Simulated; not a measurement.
# Sr3S4 at 8 levels of theory: results, times and hardware

Sr3S4 has 7 atoms, and is taken here as neutral and with spin multiplicity 1. A run at the CCSD(T)/def2-SVP level (141 basis functions) finished in 22 s, on 4 threads of an Intel Xeon Platinum 8581C (Emerald Rapids), building on an earlier run. Every run below took under a minute.

Neighbour distances: Sr–Sr 3.79 Å, Sr–S 2.60 to 3.10 Å, S–S 2.21 Å. Single points, run with an electronic-structure code. Settings: no search from other starts; core potential; started from an earlier run. Each run used 4 threads of an Intel Xeon Platinum 8581C (Emerald Rapids).

| Method | Basis | Energy (hartree) | Correlation energy (hartree) | HOMO–LUMO gap (eV) | Dipole (D) | Wall time | Notes |
| --- | --- | --- | --- | --- | --- | --- | --- |
| BLYP-D4 | def2-TZVP (247 functions) | −1685.22831 | – | 1.63 | – | 3.3 s |  |
| PBE-D4 | def2-TZVP (247 functions) | −1684.65209 | – | 1.80 | 10.22 | 4.1 s | also forces |
| r²SCAN-D4 | def2-TZVP (247 functions) | −1685.26739 | – | 2.08 | – | 6.5 s |  |
| BHLYP-D4 | def2-TZVP (247 functions) | −1685.15428 | – | 4.35 | – | 6.5 s |  |
| PBE0-D4 | def2-TZVP (247 functions) | −1684.75722 | – | 3.24 | – | 6.5 s |  |
| ωB97M-V | def2-TZVP (247 functions) | −1685.05366 | – | 5.94 | – | 14 s |  |
| MP2 | def2-TZVP (247 functions) | −1682.78897 | −1.19470 | – | – | 5.5 s | 20 frozen orbitals |
| CCSD(T) | def2-SVP (141 functions) | −1681.87353 | −0.83196 | – | – | 22 s | 20 frozen orbitals |

No ratio to PBE-D4/def2-TZVP is drawn for the higher levels, since the runs differ in settings.

The CCSD(T)/def2-SVP run was launched with `dft run in.yaml --threads 4 --pin off --events-out ev --progress --plain --max-ram 4787MiB`.

Times are wall-clock times, each measured once on a host shared with other jobs, which makes it rough. The times of the program are those of a development build of December 2026. The results hold for the settings shown, and need not be converged.
